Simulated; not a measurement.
# C4H12O4Sn at 11 levels of theory: results, times and hardware

C4H12O4Sn (SMILES C[O][Sn]([O]C)([O]C)[O]C) has 21 atoms, and is taken here as neutral and with spin multiplicity 1. A run at the CCSD(T)/def2-TZVPP level (466 basis functions) took 35 s, on one NVIDIA H100 GPU and 4 threads of an AMD EPYC 7R13 (Zen 3). Every run below took under a minute.

Neighbour distances: Sn–O 1.94 Å, C–O 1.41 Å, C–H 1.09 to 1.10 Å. Single points, run with an electronic-structure code. Settings: core potential. Each run used one NVIDIA H100 GPU and 4 threads of an AMD EPYC 7R13 (Zen 3).

| Method | Basis | Energy (hartree) | Correlation energy (hartree) | HOMO–LUMO gap (eV) | Wall time | Notes |
| --- | --- | --- | --- | --- | --- | --- |
| LDA | def2-TZVPP (466 functions) | −671.05395 | – | 3.76 | 2.1 s |  |
| BLYP-D4 | def2-TZVPP (466 functions) | −674.89422 | – | 3.96 | 2.6 s |  |
| B97M-V | def2-TZVPP (466 functions) | −674.96095 | – | 4.64 | 4.6 s |  |
| r²SCAN-D4 | def2-TZVPP (466 functions) | −674.88841 | – | 4.57 | 3.5 s | also forces |
| HSE06-D4 | def2-TZVPP (466 functions) | −674.52080 | – | 5.87 | 2.6 s |  |
| PBE0-D4 | def2-TZVPP (466 functions) | −674.54639 | – | 6.65 | 2.4 s |  |
| ωB97X-V | def2-TZVPP (466 functions) | −674.88772 | – | 11.33 | 3.6 s |  |
| PBE-QIDH | def2-TZVPP (466 functions) | −674.27858 | – | – | 3.8 s | 12 frozen orbitals |
| MP2 | def2-QZVPP (898 functions) | −673.79826 | −2.30952 | – | 6.0 s | 12 frozen orbitals |
| RPA@PBE | def2-TZVPP (466 functions) | −674.41966 | −3.08405 | – | 3.6 s | 12 frozen orbitals |
| CCSD(T) | def2-TZVPP (466 functions) | −673.55405 | −2.09134 | – | 35 s | 12 frozen orbitals |

No ratio to LDA/def2-TZVPP is drawn for the higher levels, because of different settings or a GPU on a shared host.

The CCSD(T)/def2-TZVPP run was launched with `dft run in.yaml --threads 4 --pin off --events-out ev --progress --plain --max-ram 46080MiB --backend cuda --devices 0, --max-vram 37GiB`.

Times are wall-clock times, each measured once on a shared host, where other jobs can slow it. Other jobs may have used the GPU too. The program was a development build of December 2026, and later builds may differ in speed. Unless noted, its times include a search for a lower state from other starts. The results hold for the settings shown, and need not be converged.
